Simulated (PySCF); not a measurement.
# The cost of calculations on CH4Cl4OSi

CH4Cl4OSi has 11 atoms, and is taken here as neutral and with spin multiplicity 1. A run at the CCSD(T)/def2-SVP level (138 basis functions) needed 99 s in PySCF, on 8 threads of an Intel Xeon Platinum 8488C (Sapphire Rapids).

Neighbour distances: Si–Cl 2.02 to 2.03 Å, C–O 1.41 Å, O–H 0.96 Å, C–H 1.09 to 1.10 Å. No bond of normal length joins SiCl4 and CH4O, which come within 3.13 Å. Single points, computed with PySCF 2.14.0. Settings: density fitting. Hardware for each run: 8 threads of an Intel Xeon Platinum 8488C (Sapphire Rapids).

| Method | Basis | Energy (hartree) | Correlation energy (hartree) | HOMO–LUMO gap (eV) | Dipole (D) | Wall time | Notes |
| --- | --- | --- | --- | --- | --- | --- | --- |
| PBE-D4 | def2-TZVPP (328 functions) | −2245.32303 | – | 4.87 | 1.55 | 14 s |  |
| SVWN5 | def2-TZVPP (328 functions) | −2238.36308 | – | 4.74 | 1.61 | 8.1 s |  |
| r²SCAN-D4 | def2-TZVPP (328 functions) | −2246.14582 | – | 5.63 | 1.61 | 25 s |  |
| B3LYP-D4 | def2-TZVPP (328 functions) | −2246.44473 | – | 7.09 | 1.63 | 14 s |  |
| PBE0-D4 | def2-TZVPP (328 functions) | −2245.50490 | – | 7.60 | 1.63 | 14 s |  |
| ωB97M-V | def2-TZVPP (328 functions) | −2246.20034 | – | 12.15 | 1.64 | 44 s |  |
| PBE-QIDH | def2-TZVPP (328 functions) | −2245.06478 | – | – | – | 16 s | 27 frozen orbitals |
| MP2 | def2-TZVPP (328 functions) | −2243.60151 | −1.29722 | – | – | 6.0 s | 27 frozen orbitals |
| CCSD(T) | def2-SVP (138 functions) | −2242.47829 | −1.05354 | – | – | 99 s | 27 frozen orbitals |

With matching settings and hardware, r²SCAN-D4/def2-TZVPP took about 1.8 times as long as PBE-D4/def2-TZVPP, ωB97M-V/def2-TZVPP about 3.3 times and PBE-QIDH/def2-TZVPP about 1.2 times. No ratio to PBE-D4/def2-TZVPP is drawn for MP2/def2-TZVPP or CCSD(T)/def2-SVP, because of different settings or possibly different loads on the hosts.

The CCSD(T)/def2-SVP run was launched with `python input.py`.

Times are wall-clock times, each measured once on a host shared with other jobs, which makes it rough. The results hold for the settings shown, and need not be converged.
